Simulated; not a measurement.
# Timings for Al4Sb4H14: PBE, RPA@PBE and more

Al4Sb4H14 has 22 atoms, and is taken here as neutral and with spin multiplicity 1. A run at the RPA@PBE/def2-SVP level (246 basis functions) finished in 21 s, on 4 threads of an Arm Neoverse V1, building on an earlier run.

Neighbour distances: Al–Sb 2.70 to 2.78 Å, Sb–H 1.71 to 1.72 Å, Al–H 1.60 Å. Single points, run with an electronic-structure code. Settings: no search from other starts; core potential; started from an earlier run. Each one ran with 4 threads of an Arm Neoverse V1.

| Method | Basis | Energy (hartree) | Correlation energy (hartree) | HOMO–LUMO gap (eV) | Wall time | Notes |
| --- | --- | --- | --- | --- | --- | --- |
| PBE-D4 | def2-SVP (246 functions) | −1938.30597 | – | 3.82 | 6.5 s |  |
| r²SCAN-D4 | def2-TZVP (432 functions) | −1939.52419 | – | 4.10 | 26 s |  |
| PBE0-D4 | def2-SVP (246 functions) | −1938.47528 | – | 5.48 | 13 s |  |
| MP2 | def2-SVP (246 functions) | −1933.37152 | −0.78629 | – | 14 s | 36 frozen orbitals |
| RPA@PBE | def2-SVP (246 functions) | −1933.98305 | −1.50596 | – | 21 s | 36 frozen orbitals |

No ratio to PBE-D4/def2-SVP is drawn for the higher levels, because of different settings or a start from an earlier run.

The RPA@PBE/def2-SVP run was launched with `dft run in.yaml --threads 4 --pin off --events-out ev --progress --plain --max-ram 6963MiB`.

Each time is the wall time of a single run on a host shared with other jobs, which makes it rough. The program was a development build of December 2026, and later builds may differ in speed. Results belong to these settings; their convergence is not shown here.
